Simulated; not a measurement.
# What HF and r²SCAN cost for C2H4InLi

C2H4InLi has 8 atoms, and is taken here as neutral and with spin multiplicity 1. A run at the r²SCAN-D4/def2-SVP level (83 basis functions) needed 1.5 s, on 2 threads of an Arm Neoverse V1.

Neighbour distances include: Li–In 3.17 Å, C–C 1.20 Å, Li–C 2.31 to 2.53 Å, C–H 1.05 Å. No bond of normal length joins C2H3InLi and H, which come within 2.27 Å. Single points, computed with an electronic-structure code. Each run used 2 threads of an Arm Neoverse V1.

| Method | Basis | Energy (hartree) | Wall time | Notes |
| --- | --- | --- | --- | --- |
| r²SCAN-D4 | def2-SVP (83 functions) | −276.09868 | 1.5 s | no search from other starts; core potential |
| HF | STO-3G (46 functions) | −5767.15238 | 0.34 s |  |

No ratio is drawn from the two times, since the runs differ in settings.

The r²SCAN-D4/def2-SVP run was launched with `dft run input.yaml --threads 2 --pin off --max-ram 4350MiB --events-out events.jsonl --progress --plain --runs-dir runs`.

Times are wall-clock times, each measured once on a host shared with other jobs, which makes it rough. The program was a development build of December 2026, and later builds may differ in speed. Unless noted, its times include a search for a lower state from other starts. The results hold for the settings shown, and need not be converged.
